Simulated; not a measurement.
# Timings for CH5BFNSi: PBE, CCSD(T) and more

CH5BFNSi (SMILES FC1NB[SiH2]1) has 10 atoms, and is taken here as neutral and with spin multiplicity 1. A run at the CCSD(T)/def2-TZVPP level (236 basis functions) needed 26 s, on 4 threads of an AMD EPYC 9R45 (Zen 5). Every run below took under a minute.

Neighbour distances include: Si–C 1.94 Å, B–Si 2.01 Å, C–F 1.39 Å, C–N 1.44 Å. Single points, computed with an electronic-structure code. Hardware for each run: 4 threads of an AMD EPYC 9R45 (Zen 5).

| Method | Basis | Energy (hartree) | Correlation energy (hartree) | HOMO–LUMO gap (eV) | Dipole (D) | Wall time | Notes |
| --- | --- | --- | --- | --- | --- | --- | --- |
| PBE-D4 | def2-TZVPP (236 functions) | −509.74565 | – | 4.64 | 1.65 | 0.80 s | also forces |
| r²SCAN-D4 | def2-TZVPP (236 functions) | −510.00365 | – | 5.17 | 1.66 | 1.4 s | also forces |
| PBE0-D4 | def2-TZVPP (236 functions) | −509.78577 | – | 6.86 | – | 0.85 s |  |
| ωB97M-V | def2-TZVPP (236 functions) | −510.04504 | – | 10.98 | 1.67 | 3.0 s | also forces |
| ωB97X-V | def2-TZVPP (236 functions) | −510.03155 | – | 11.39 | – | 2.1 s |  |
| B2PLYP | def2-TZVPP (236 functions) | −509.86225 | – | – | – | 1.6 s | 9 frozen orbitals |
| MP2 | def2-QZVPP (448 functions) | −509.29331 | −0.90138 | – | – | 6.0 s | 9 frozen orbitals |
| CCSD(T) | def2-TZVPP (236 functions) | −509.28271 | −0.90938 | – | – | 26 s | 9 frozen orbitals |

With matching settings and hardware, B2PLYP/def2-TZVPP took about 0.77 times as long as ωB97X-V/def2-TZVPP, and CCSD(T)/def2-TZVPP about 12 times. A ratio under one can come from fewer iterations or a quieter host. No ratio to ωB97X-V/def2-TZVPP is drawn for MP2/def2-QZVPP, since the runs differ in settings.

The CCSD(T)/def2-TZVPP run was launched with `dft run in.yaml --threads 4 --pin off --events-out ev --progress --plain --max-ram 10444MiB`.

Times are wall-clock times, each measured once on a shared host, where other jobs can slow it. The program was a development build of December 2026, and later builds may differ in speed. Unless noted, its times include a search for a lower state from other starts. The results hold for the settings shown, and need not be converged.
